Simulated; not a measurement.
# How long does HSE06 take for Mg13Zn3O16?

The system is a periodic cell of composition Mg13Zn3O16. A run at the HSE06 level (128 atoms, 1×1×1 k mesh) needed 33 s, on one NVIDIA GB300 GPU and 32 threads of an Arm Neoverse V2. Every run below took under a minute.

Cell: 128 atoms, space group P1, edges of 11.948 Å, angles of 60°, 9.42 Å³ per atom. Single points with forces, populations and analysis of states, run with an electronic-structure code. Settings: a 1×1×1 k mesh; no spin polarisation. Each one ran with one NVIDIA GB300 GPU and 32 threads of an Arm Neoverse V2.
- PBE (plane waves to 420 eV with PAW): 3.7 s; gap 3.42 eV, largest force 0.169 eV/Å
- r²SCAN (plane waves to 500 eV with PAW): 5.5 s; gap 4.17 eV, largest force 0.077 eV/Å
- HSE06 (plane waves to 420 eV with PAW): 33 s; gap 5.28 eV, largest force 0.095 eV/Å

No ratio to PBE is drawn for r²SCAN or HSE06, because of different settings or a GPU on a shared host. From PBE to HSE06 the gap goes from 3.42 to 5.28 eV.

The HSE06 run was launched with `dft run in.yaml --threads 32 --pin off --max-ram 171000MiB --runs-dir r --events-out ev --progress --plain --backend cuda --devices 0,`.

Times are wall-clock times, each measured once on a shared host, where other jobs can slow it. Other jobs may have used the GPU too. The program was a development build of December 2026, and later builds may differ in speed. Gaps are read on the k mesh, which can miss the band edges. Results belong to these settings; their convergence is not shown here.
